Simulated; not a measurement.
# The cost of calculations on KBiTe2

The system is a crystal of composition KBiTe2. A run at the HSE06 level (8 atoms, 4×4×4 k mesh) needed 2.3 min, on one NVIDIA H100 GPU and 2 threads of an AMD EPYC 7R13 (Zen 3). Every run below took under five minutes.

Cell: 8 atoms, space group I4_1/amd, edges of 8.239 Å, angles of 133.2°, 133.2° and 68.4°, 36.52 Å³ per atom. Single points with forces, stress and bands on a path, run with an electronic-structure code. Settings: no spin polarisation.

| Method | Basis | k mesh | Gap (eV) | Pressure (GPa) | Largest force (eV/Å) | Wall time | Hardware |
| --- | --- | --- | --- | --- | --- | --- | --- |
| PBE | PAW, 420 eV | 6×6×6 | 0.70 | 0.7 | 0.000 | 33 s | 2 threads, AMD EPYC 7R13 (Zen 3) |
| r²SCAN | PAW, 500 eV | 6×6×6 | 0.86 | 0.0 | 0.003 | 35 s | 2 threads, AMD EPYC 7R13 (Zen 3) |
| HSE06 | PAW, 420 eV | 4×4×4 | 1.12 | −0.4 | 0.200 | 2.3 min | 1 × NVIDIA H100 + 2 threads, AMD EPYC 7R13 (Zen 3) |
| PBE0 | PAW, 420 eV | 4×4×4 | 1.67 | −0.4 | 0.200 | 2.9 min | 1 × NVIDIA H100 + 2 threads, AMD EPYC 7R13 (Zen 3) |

No ratio to PBE is drawn for r²SCAN, HSE06 or PBE0, since the runs differ in hardware or settings. A busy host probably lengthened the runs of PBE and PBE0.

Starting cell: 8 atoms, space group I4_1/amd, edges of 8.373 Å, angles of 133.7°, 133.7° and 67.5°, 37.66 Å³ per atom. Relaxation of cell and atoms, run with an electronic-structure code. Settings: plane waves to 500 eV with PAW; a 6×6×6 k mesh; no spin polarisation. r²SCAN took 2.2 min on 2 threads of an AMD EPYC 7R13 (Zen 3). Result: relaxed volume 36.52 Å³/atom, gap 0.86 eV.

The r²SCAN (relaxation) run was launched with `dft run input.yaml --threads 2 --pin off --max-ram 20275MiB --backend cpu --events-out ev --progress --plain --runs-dir out`.

Each time is the wall time of a single run on a host shared with other jobs, which makes it rough. Other jobs may have used the GPU too. The times of the program are those of a development build of December 2026. Gaps are read on the k mesh, which can miss the band edges. Results belong to these settings; their convergence is not shown here.
